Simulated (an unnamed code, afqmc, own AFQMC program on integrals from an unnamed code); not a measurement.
# BSiH2 at 14 levels of theory: results, times and hardware

BSiH2 has 4 atoms, and is taken here with a charge of +1 and with spin multiplicity 3, which need not be its ground state. A run at the CCSDT(Q)/cc-pVTZ level (92 basis functions) took 9.5 s in the unnamed code, on one NVIDIA H100 GPU and 2 threads of an AMD EPYC 7R13 (Zen 3).

Neighbour distances: B–Si 1.84 Å, B–H 1.19 to 1.32 Å. Single points, computed with the unnamed code.

| Method | Basis | Energy (hartree) | Correlation energy (hartree) | Wall time | Hardware | Notes |
| --- | --- | --- | --- | --- | --- | --- |
| LDA | cc-pVTZ (92 functions) | −313.63815 | – | 1.7 s | 1 × NVIDIA H100 + 2 threads, AMD EPYC 7R13 (Zen 3) | unrestricted |
| PBE | cc-pVTZ (92 functions) | −314.91444 | – | 2.1 s | 1 × NVIDIA H100 + 2 threads, AMD EPYC 7R13 (Zen 3) | unrestricted |
| r²SCAN | cc-pVTZ (92 functions) | −315.06201 | – | 2.3 s | 1 × NVIDIA H100 + 2 threads, AMD EPYC 7R13 (Zen 3) | unrestricted |
| HF | cc-pVTZ (92 functions) | −314.38679 | – | 1.2 s | 1 thread, AMD EPYC 7R13 (Zen 3) | unrestricted |
| B3LYP | cc-pVTZ (92 functions) | −315.13068 | – | 2.9 s | 1 × NVIDIA H100 + 2 threads, AMD EPYC 7R13 (Zen 3) | unrestricted |
| PBE0 | cc-pVTZ (92 functions) | −314.94569 | – | 2.3 s | 1 × NVIDIA H100 + 2 threads, AMD EPYC 7R13 (Zen 3) | unrestricted |
| ωB97M-V | cc-pVTZ (92 functions) | −315.06567 | – | 2.5 s | 1 × NVIDIA H100 + 2 threads, AMD EPYC 7R13 (Zen 3) | unrestricted |
| B2PLYP | cc-pVTZ (92 functions) | −314.95555 | – | 2.2 s | 1 × NVIDIA H100 + 2 threads, AMD EPYC 7R13 (Zen 3) | 6 frozen orbitals; unrestricted |
| RPA@PBE | cc-pVTZ (92 functions) | −314.70810 | −0.34195 | 5.5 s | 1 × NVIDIA H100 + 2 threads, AMD EPYC 7R13 (Zen 3) | 6 frozen orbitals; unrestricted |
| CCSD(T) | cc-pVTZ (92 functions) | −314.58384 | −0.19704 | 2.3 s | 1 × NVIDIA H100 + 2 threads, AMD EPYC 7R13 (Zen 3) | 6 frozen orbitals; unrestricted |
| CCSD(T) | def2-QZVPP (187 functions) | −314.59829 | −0.20534 | 18 s | 1 × NVIDIA H100 + 2 threads, AMD EPYC 7R13 (Zen 3) | 6 frozen orbitals; unrestricted |
| CCSDT(Q) | cc-pVTZ (92 functions) | −314.58592 | −0.19911 | 9.5 s | 1 × NVIDIA H100 + 2 threads, AMD EPYC 7R13 (Zen 3) | 6 frozen orbitals; unrestricted |
| CCSDTQ | cc-pVDZ (42 functions) | −314.54014 | −0.17157 | 41 s | 1 × NVIDIA H100 + 2 threads, AMD EPYC 7R13 (Zen 3) | 6 frozen orbitals; unrestricted |
| full CI | 6-31G (26 functions) | −314.41484 | – | 1.9 s | 1 × NVIDIA H100 + 2 threads, AMD EPYC 7R13 (Zen 3) | 6 frozen orbitals; restricted open-shell |

No ratio to PBE/cc-pVTZ is drawn for the higher levels, because of different settings or searches for a lower state. CCSDT(Q)/cc-pVTZ lies 2.08 millihartree below CCSD(T)/cc-pVTZ.

The geometry is the same as above. Single point, run with afqmc (an in-house AFQMC program). Settings: cc-pVTZ (92 functions); unrestricted; 8 correlated electrons; integrals made beforehand. AFQMC/CISD (phaseless, with the CISD trial state; statistical error 0.17 millihartree) result: energy −314.58459 hartree.

The CCSDT(Q)/cc-pVTZ run was launched with `dft run in.yaml --threads 2 --pin off --events-out ev --progress --plain --max-ram 15360MiB --backend cuda --devices 0, --max-vram 18GiB`.

Each time is the wall time of a single run on a shared host, where other jobs can slow it. Other jobs may have used the GPU too. The times of the unnamed code are those of a development build of December 2026. Unless noted, its times include a search for a lower state from other starts. The results hold for the settings shown, and need not be converged.
